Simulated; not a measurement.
# The cost of calculations on ZnBSiH3

ZnBSiH3 has 6 atoms, and is taken here as neutral and with spin multiplicity 1. A run at the CCSD(T)/def2-TZVPP level (179 basis functions) finished in 44 s, on 2 threads of an Arm Neoverse V1. Every run below took under a minute.

Neighbour distances: Zn–Si 2.40 Å, B–Si 1.97 Å, Si–H 1.51 Å, B–H 1.20 Å. Single points, run with an electronic-structure code. Settings: def2-TZVPP (179 functions). Hardware for each run: 2 threads of an Arm Neoverse V1.
- PBE-D4: 2.2 s; energy −2095.01851 hartree
- r²SCAN-D4: 5.0 s; energy −2095.40719 hartree
- B3LYP-D4: 2.8 s; energy −2095.56345 hartree
- PBE0-D4: 3.3 s; energy −2095.06418 hartree, HOMO–LUMO gap 3.08 eV
- ωB97M-V: 10 s; energy −2095.32743 hartree
- CCSD(T) (15 frozen orbitals): 44 s; energy −2093.82184 hartree, correlation energy −0.73836 hartree

On like hardware and at like settings, r²SCAN-D4 took about 2.3 times as long as PBE-D4, ωB97M-V about 4.6 times and CCSD(T) about 20 times.

The CCSD(T) run was launched with `dft run in.yaml --threads 2 --pin off --events-out ev --progress --plain --max-ram 4352MiB`.

Times are wall-clock times, each measured once on a host shared with other jobs, which makes it rough. The times of the program are those of a development build of December 2026. Unless noted, its times include a search for a lower state from other starts. The results hold for the settings shown, and need not be converged.
